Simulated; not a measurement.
# How long does PBE0 take for C6H4CuF3O3?

C6H4CuF3O3 has 17 atoms, and is taken here as neutral and with spin multiplicity 3, which need not be its ground state. A run at the PBE0-D4/def2-TZVP level (441 basis functions) took 12 s, on one NVIDIA H100 GPU and 2 threads of an AMD EPYC 7R13 (Zen 3). Every run below took under a minute.

Neighbour distances include: Cu–O 1.95 to 1.96 Å, Cu–C 1.78 Å, C–F 1.34 to 1.36 Å, C–O 1.15 to 1.28 Å. Single points, run with an electronic-structure code. Settings: def2-TZVP (441 functions); unrestricted; no search from other starts; density fitting. Hardware for each run: one NVIDIA H100 GPU and 2 threads of an AMD EPYC 7R13 (Zen 3).
- PBE-D4 (started from an earlier run): 7.5 s; energy −2396.04740 hartree
- r²SCAN-D4 (started from an earlier run): 6.5 s; energy −2396.70772 hartree
- PBE0-D4: 12 s; energy −2396.02332 hartree

No ratio to PBE-D4 is drawn for r²SCAN-D4 or PBE0-D4, because of different settings or a start from an earlier run.

The PBE0-D4 run was launched with `dft run in.yaml --threads 2 --pin off --events-out ev --progress --plain --max-ram 32768MiB --backend cuda --devices 0, --max-vram 18GiB`.

Each time is the wall time of a single run on a shared host, where other jobs can slow it. Other jobs may have used the GPU too. The program was a development build of December 2026, and later builds may differ in speed. Results belong to these settings; their convergence is not shown here.
